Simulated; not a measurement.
# How long does CCSD(T) take for HgI2?

HgI2 has 3 atoms, and is taken here as neutral and with spin multiplicity 1. A run at the CCSD(T)/def2-TZVPP level (159 basis functions) finished in 55 s, on 2 threads of an Intel Xeon Platinum 8259CL (Cascade Lake), building on an earlier run. Every run below took under a minute.

Neighbour distances: Hg–I 2.60 Å. Single points, computed with an electronic-structure code. Settings: no search from other starts; core potential; started from an earlier run. Each run used 2 threads of an Intel Xeon Platinum 8259CL (Cascade Lake).

| Method | Basis | Energy (hartree) | Correlation energy (hartree) | HOMO–LUMO gap (eV) | Wall time | Notes |
| --- | --- | --- | --- | --- | --- | --- |
| BLYP-D4 | def2-TZVP (143 functions) | −748.87604 | – | 2.99 | 2.3 s |  |
| revPBE-D4 | def2-TZVP (143 functions) | −749.16912 | – | 3.11 | 2.3 s |  |
| B97M-V | def2-TZVP (143 functions) | −748.95720 | – | 3.62 | 8.5 s |  |
| r²SCAN-D4 | def2-TZVP (143 functions) | −749.30283 | – | 3.46 | 4.3 s | also forces |
| HF | def2-TZVP (143 functions) | −745.94954 | – | 10.56 | 2.8 s |  |
| B3LYP-D4 | def2-TZVP (143 functions) | −749.25188 | – | 4.47 | 4.5 s |  |
| HSE06-D4 | def2-TZVP (143 functions) | −749.02676 | – | 4.20 | 5.5 s |  |
| PBE0-D4 | def2-TZVP (143 functions) | −749.03017 | – | 4.95 | 3.1 s |  |
| PBE-QIDH | def2-TZVP (143 functions) | −748.53691 | – | – | 6.0 s | 8 frozen orbitals |
| MP2 | def2-TZVP (143 functions) | −747.37592 | −1.42636 | – | 3.4 s | 8 frozen orbitals |
| RPA@PBE | def2-TZVP (143 functions) | −747.67286 | −1.76836 | – | 5.5 s | 8 frozen orbitals |
| CCSD(T) | def2-TZVPP (159 functions) | −747.52000 | −1.56952 | – | 55 s | 8 frozen orbitals |

No ratio to BLYP-D4/def2-TZVP is drawn for the higher levels, because of different settings or a start from an earlier run.

The CCSD(T)/def2-TZVPP run was launched with `dft run in.yaml --threads 2 --pin off --events-out ev --progress --plain --max-ram 4352MiB`.

Times are wall-clock times, each measured once on a shared host, where other jobs can slow it. The program was a development build of December 2026, and later builds may differ in speed. Results belong to these settings; their convergence is not shown here.
